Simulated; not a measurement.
# What PBE and RPA@PBE cost for PdCu12

PdCu12 has 13 atoms, and is taken here with a charge of +1 and with spin multiplicity 2. A run at the RPA@PBE/def2-SVP level (403 basis functions) took 20 s, on one NVIDIA H100 GPU and 2 threads of an AMD EPYC 7R13 (Zen 3), building on an earlier run. Every run below took under a minute.

Neighbour distances: Pd–Cu 2.52 to 2.64 Å, Cu–Cu 2.37 to 3.27 Å. Single points, computed with an electronic-structure code. Settings: unrestricted; core potential; started from an earlier run. Hardware for each run: one NVIDIA H100 GPU and 2 threads of an AMD EPYC 7R13 (Zen 3).

| Method | Basis | Energy (hartree) | Correlation energy (hartree) | Wall time | Notes |
| --- | --- | --- | --- | --- | --- |
| PBE-D4 | def2-SVP (403 functions) | −19808.77970 | – | 12 s | no search from other starts; density fitting |
| r²SCAN-D4 | def2-TZVP (580 functions) | −19814.46285 | – | 16 s | no search from other starts; density fitting |
| B3LYP-D4 | def2-TZVP (580 functions) | −19815.13346 | – | 18 s | no search from other starts; density fitting |
| PBE0-D4 | def2-SVP (403 functions) | −19808.67802 | – | 44 s | density fitting |
| MP2 | def2-SVP (403 functions) | −19795.88243 | −4.49025 | 20 s | 108 frozen orbitals; no search from other starts |
| RPA@PBE | def2-SVP (403 functions) | −19796.52829 | −5.69272 | 20 s | 108 frozen orbitals; no search from other starts |

No ratio to PBE-D4/def2-SVP is drawn for the higher levels, since the runs differ in settings. ⟨S²⟩ of the unrestricted determinant reaches 0.95, against 0.75 for a pure spin state.

The RPA@PBE/def2-SVP run was launched with `dft run in.yaml --threads 2 --pin off --events-out ev --progress --plain --max-ram 32768MiB --backend cuda --devices 0, --max-vram 18GiB`.

Each time is the wall time of a single run on a host shared with other jobs, which makes it rough. Other jobs may have used the GPU too. The times of the program are those of a development build of December 2026. Unless noted, its times include a search for a lower state from other starts. The results hold for the settings shown, and need not be converged.
